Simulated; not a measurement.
# TiH2SOF2 at 7 levels of theory: results, times and hardware

TiH2SOF2 (SMILES [OH][Ti]([F])([F])[SH]) has 7 atoms, and is taken here as neutral and with spin multiplicity 1. A run at the CCSD(T)/def2-QZVPP level (394 basis functions) needed 15 s, on one NVIDIA H100 GPU and 2 threads of an AMD EPYC 7R13 (Zen 3). Every run below took under a minute.

Neighbour distances include: Ti–S 2.28 Å, Ti–F 1.75 Å, Ti–O 1.76 Å, S–H 1.35 Å. Single points, run with an electronic-structure code.

| Method | Basis | Energy (hartree) | Correlation energy (hartree) | HOMO–LUMO gap (eV) | Dipole (D) | Wall time | Hardware | Notes |
| --- | --- | --- | --- | --- | --- | --- | --- | --- |
| PBE-D4 | def2-TZVPP (227 functions) | −1523.53397 | – | 3.24 | 1.85 | 3.6 s | 2 threads, AMD EPYC 7R13 (Zen 3) | also forces |
| r²SCAN-D4 | def2-TZVPP (227 functions) | −1524.01089 | – | 3.59 | 1.86 | 7.0 s | 2 threads, AMD EPYC 7R13 (Zen 3) | also forces |
| B3LYP-D4 | def2-TZVPP (227 functions) | −1524.21341 | – | 4.91 | 1.89 | 8.5 s | 2 threads, AMD EPYC 7R13 (Zen 3) | also forces |
| PBE0-D4 | def2-TZVPP (227 functions) | −1523.55576 | – | 5.43 | – | 5.5 s | 2 threads, AMD EPYC 7R13 (Zen 3) |  |
| ωB97M-V | def2-TZVPP (227 functions) | −1524.00686 | – | 9.84 | 1.92 | 17 s | 2 threads, AMD EPYC 7R13 (Zen 3) | also forces |
| B2PLYP | def2-TZVPP (227 functions) | −1523.72869 | – | – | – | 9.1 s | 2 threads, AMD EPYC 7R13 (Zen 3) | 13 frozen orbitals |
| CCSD(T) | def2-TZVPP (227 functions) | −1522.64053 | −1.42873 | – | – | 3.1 s | 1 × NVIDIA H100 + 2 threads, AMD EPYC 7R13 (Zen 3) | 13 frozen orbitals |
| CCSD(T) | def2-QZVPP (394 functions) | −1522.79808 | −1.54716 | – | – | 15 s | 1 × NVIDIA H100 + 2 threads, AMD EPYC 7R13 (Zen 3) | 13 frozen orbitals |

With matching settings and hardware, r²SCAN-D4/def2-TZVPP took about 2.0 times as long as PBE-D4/def2-TZVPP, and ωB97M-V/def2-TZVPP about 4.8 times. No ratio to PBE-D4/def2-TZVPP is drawn for the other higher levels, because of different hardware or settings or possibly different loads on the hosts.

Neighbour distances at the start include: Ti–S 2.30 Å, Ti–F 1.71 Å, Ti–O 1.67 Å, S–H 1.35 Å. Geometry optimisation, run with an electronic-structure code. Settings: def2-TZVP (187 functions). PBE0-D4 took 27 s on one NVIDIA H100 GPU and 2 threads of an AMD EPYC 7R13 (Zen 3). Result: energy −1523.54983 hartree, dipole 1.91 D.

The CCSD(T)/def2-QZVPP run was launched with `dft run in.yaml --threads 2 --pin off --events-out ev --progress --plain --max-ram 22528MiB --backend cuda --devices 0, --max-vram 18GiB`.

Each time is the wall time of a single run on a shared host, where other jobs can slow it. Other jobs may have used the GPU too. The times of the program are those of a development build of December 2026. Unless noted, its times include a search for a lower state from other starts. Results belong to these settings; their convergence is not shown here.
